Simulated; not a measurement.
# B17N17S at 3 levels of theory: results, times and hardware

The system is a supercell of composition B17N17S. A run at the HSE06 level (35 atoms, 1×1×1 shifted k mesh) needed 8.8 s, on 8 threads of an Intel Xeon at 2.6 GHz (Ice Lake), building on an earlier run. Every run below took under ten seconds.

Cell: 35 atoms, edges of 7.465, 7.465 and 6.495 Å, angles of 90°, 90° and 120°, 8.96 Å³ per atom. Single points with forces, run with an electronic-structure code. Settings: a 1×1×1 shifted k mesh; no spin polarisation. Each one ran with 8 threads of an Intel Xeon at 2.6 GHz (Ice Lake).

| Method | Basis | Gap (eV) | Largest force (eV/Å) | Wall time | Notes |
| --- | --- | --- | --- | --- | --- |
| PBE | PAW (an earlier set), 550 eV | 2.31 | 0.025 | 2.0 s |  |
| r²SCAN | PAW (an earlier set), 500 eV | 2.60 | 0.222 | 2.8 s |  |
| HSE06 | PAW (an earlier set), 420 eV | 3.61 | 0.405 | 8.8 s | started from an earlier run; also populations and analysis of states |

No ratio to PBE is drawn for r²SCAN or HSE06, since the runs differ in settings.

The HSE06 run was launched with `dft run input.yaml --threads 8 --pin off --max-ram 18841MiB --backend cpu --events-out ev --progress --plain --runs-dir out`.

Each time is the wall time of a single run on a shared host, where other jobs can slow it. The times of the program are those of a development build of December 2026. Gaps lie between the cell's highest filled and lowest empty level on the k mesh. The 1×1×1 mesh is coarse, and a denser one would cost more. Results belong to these settings; their convergence is not shown here.
